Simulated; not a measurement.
# The cost of calculations on Cd6Se4Br4

Cd6Se4Br4 has 14 atoms, and is taken here as neutral and with spin multiplicity 3, which need not be its ground state. A run at the PBE0-D4/def2-TZVP level (624 basis functions) finished in 55 s, on one NVIDIA H100 GPU and 2 threads of an AMD EPYC 7R13 (Zen 3). Every run below took under a minute.

Neighbour distances: Cd–Cd 3.13 to 3.54 Å, Cd–Br 2.47 to 2.48 Å, Cd–Se 2.48 to 2.84 Å. Single points, computed with an electronic-structure code. Settings: def2-TZVP (624 functions); unrestricted; no search from other starts; density fitting; core potential. Each run used one NVIDIA H100 GPU and 2 threads of an AMD EPYC 7R13 (Zen 3).
- PBE-D4 (started from an earlier run): 36 s; energy −20907.03018 hartree
- PBE0-D4: 55 s; energy −20907.61321 hartree

No cost ratio is given, since the runs differ in settings.

The PBE0-D4 run was launched with `dft run in.yaml --threads 2 --pin off --events-out ev --progress --plain --max-ram 32768MiB --backend cuda --devices 0, --max-vram 18GiB`.

Times are wall-clock times, each measured once on a shared host, where other jobs can slow it. Other jobs may have used the GPU too. The program was a development build of December 2026, and later builds may differ in speed. The results hold for the settings shown, and need not be converged.
